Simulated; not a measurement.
# MgAgCu2Se2O10 at 3 levels of theory: results, times and hardware

The system is a crystal of composition MgAgCu2Se2O10. A run at the r²SCAN level (16 atoms, 7×7×5 k mesh) finished in 9.7 min, on 1 thread of an Arm Neoverse V2. Every run below took under ten minutes.

Cell: 16 atoms, space group Cm, edges of 5.944, 5.944 and 8.516 Å, angles of 119°, 119° and 65.8°, 14.00 Å³ per atom. Single points with forces, stress, populations and field gradients, computed with an electronic-structure code. Settings: a 7×7×5 k mesh; no spin polarisation. Each one ran with 1 thread of an Arm Neoverse V2.

| Method | Basis | Gap (eV) | Pressure (GPa) | Largest force (eV/Å) | Wall time |
| --- | --- | --- | --- | --- | --- |
| PBE | PAW, 420 eV | none | −0.5 | 0.337 | 4.3 min |
| PBEsol | PAW, 420 eV | none | −4.8 | 0.698 | 4.5 min |
| r²SCAN | PAW, 500 eV | none | −6.1 | 1.130 | 9.7 min |

No ratio to PBE is drawn for r²SCAN, since the runs differ in settings.

The r²SCAN run was launched with `dft run input.yaml --threads 1 --pin off --max-ram 3072MiB --backend cpu --events-out ev --progress --plain --runs-dir out`.

Times are wall-clock times, each measured once on a shared host, where other jobs can slow it. The times of the program are those of a development build of December 2026. Results belong to these settings; their convergence is not shown here.
